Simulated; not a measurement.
# C5H6BF: results and run times by method

C5H6BF (SMILES CC1=CBC(F)=C1) has 13 atoms, and is taken here as neutral and with spin multiplicity 1. A run at the r²SCAN-D4/def2-SVP level (128 basis functions) finished in 2.4 s, on 2 threads of an Intel Xeon Platinum 8259CL (Cascade Lake). Every run below took under ten seconds.

Neighbour distances include: C–F 1.35 Å, C–C 1.33 to 1.49 Å, B–C 1.55 to 1.59 Å, C–H 1.08 to 1.09 Å. Single points, computed with an electronic-structure code. Hardware for each run: 2 threads of an Intel Xeon Platinum 8259CL (Cascade Lake).
- r²SCAN-D4 (def2-SVP, 128 functions; no search from other starts): 2.4 s; energy −318.35248 hartree, HOMO–LUMO gap 1.76 eV
- HF (STO-3G, 41 functions): 0.36 s; energy −312.86511 hartree

No cost ratio is given, since the runs differ in settings.

The r²SCAN-D4/def2-SVP run was launched with `dft run input.yaml --threads 2 --pin off --max-ram 5220MiB --events-out events.jsonl --progress --plain --runs-dir runs`.

Times are wall-clock times, each measured once on a shared host, where other jobs can slow it. The times of the program are those of a development build of December 2026. Unless noted, its times include a search for a lower state from other starts. Results belong to these settings; their convergence is not shown here.
